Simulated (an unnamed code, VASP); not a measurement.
# How long does r²SCAN take for Na2AgBr3?

The system is a crystal of composition Na2AgBr3. A relaxation of cell and atoms at the r²SCAN+rVV10 level (6 atoms, 4×4×4 k mesh) needed 31 min in VASP, with 1 MPI rank on an AMD EPYC (Zen 5).

Starting cell: 6 atoms, space group R-3m, edges of 5.733 Å, angles of 84.4°, 30.98 Å³ per atom. Relaxation of cell and atoms, run with VASP 6.6.1. Settings: plane waves to 550 eV with PAW (Ag, Br, Na_pv); a 4×4×4 k mesh; no spin polarisation. r²SCAN+rVV10 took 31 min with 1 MPI rank on an AMD EPYC (Zen 5). Result: relaxed volume 31.47 Å³/atom, gap 1.45 eV.

The time of r²SCAN+rVV10 includes a first relaxation with PBE, which took 7.6 min.

Starting cell: 6 atoms, space group R-3m, edges of 6.000 Å, angles of 64.5°, 27.94 Å³ per atom. Relaxation of cell and atoms, computed with the unnamed code. Settings: plane waves to 420 eV with PAW; a 4×4×4 k mesh; no spin polarisation; PBEsol. Result: relaxed volume 30.98 Å³/atom, gap 0.88 eV.

Each step of the r²SCAN+rVV10 run was launched with `mpirun -np 1 vasp_std > vasp.out`.

Times are wall-clock times, each measured once on a shared host, where other jobs can slow it. The unnamed code was a development build of December 2026. Gaps are read on the k mesh, which can miss the band edges. Results belong to these settings; their convergence is not shown here.
